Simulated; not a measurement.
What PBE and HSE06 cost for LaGa2N3

The system is a crystal of composition LaGa2N3. A run at the HSE06 level (6 atoms, 6×6×2 k mesh) took 98 s, on 4 threads of an Arm Neoverse N1. Every run below took under five minutes.

Cell: 6 atoms, space group P-3m1, edges of 3.269, 3.269 and 7.877 Å, angles of 90°, 90° and 120°, 12.15 Å³ per atom. Single points with forces, stress and bands on a path, run with an electronic-structure code. Settings: no spin polarisation. Each one ran with 4 threads of an Arm Neoverse N1.

Method  Basis        k mesh   Gap (eV)  Pressure (GPa)  Largest force (eV/Å)  Wall time  Notes
PBE     PAW, 420 eV  12×12×4  none      4.1             0.143                 8.2 s      also fields on a grid
r²SCAN  PAW, 500 eV  12×12×4  0.28      0.0             0.004                 13 s
HSE06   PAW, 420 eV  6×6×2    0.77      −1.6            0.201                 98 s

No ratio to PBE is drawn for r²SCAN or HSE06, since the runs differ in settings.

Starting cell: 6 atoms, space group P-3m1, edges of 3.313, 3.313 and 7.895 Å, angles of 90°, 90° and 120°, 12.51 Å³ per atom. Relaxation of cell and atoms, computed with an electronic-structure code. Settings: plane waves to 500 eV with PAW; a 12×12×4 k mesh; no spin polarisation. r²SCAN took 59 s on 4 threads of an Arm Neoverse N1. Result: relaxed volume 12.15 Å³/atom, gap 0.28 eV.

The HSE06 run was launched with:
    dft run input.yaml --threads 4 --pin off --max-ram 5529MiB --backend cpu --events-out ev --progress --plain --runs-dir out

Each time is the wall time of a single run on a shared host, where other jobs can slow it. The program was a development build of December 2026, and later builds may differ in speed. Gaps are read on the k mesh, which can miss the band edges. Results belong to these settings; their convergence is not shown here.
